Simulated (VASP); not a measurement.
# The cost of calculations on WPdSi5

The system is a crystal of composition WPdSi5. A run at the r²SCAN level (7 atoms, 8×8×4 k mesh) needed 5.8 min in VASP, with 1 MPI rank on an AMD EPYC (Zen 5). Every run below took under ten minutes.

Cell: 7 atoms, space group P4/mmm, edges of 3.810, 3.810 and 7.240 Å, angles of 90°, 15.01 Å³ per atom. Single points with forces and stress, computed with VASP 6.6.1. Settings: an 8×8×4 k mesh; no spin polarisation.

| Method | Basis | Gap (eV) | Pressure (GPa) | Largest force (eV/Å) | Wall time | Hardware |
| --- | --- | --- | --- | --- | --- | --- |
| PBE | PAW (Pd, Si, W_sv), 520 eV | none | 0.0 | 0.001 | 4.6 min | 1 MPI rank, Intel Xeon Platinum 8259CL (Cascade Lake) |
| r²SCAN | PAW (Pd, Si, W_sv), 550 eV | none | −3.9 | 0.109 | 5.8 min | 1 MPI rank, AMD EPYC (Zen 5) |

No ratio is drawn from the two times, since the runs differ in hardware and settings. The time of r²SCAN includes a first step with PBE, which took 83 s.

Each step of the r²SCAN run was launched with `mpirun -np 1 vasp_std > vasp.out`.

Times are wall-clock times, each measured once on a shared host, where other jobs can slow it. Results belong to these settings; their convergence is not shown here.
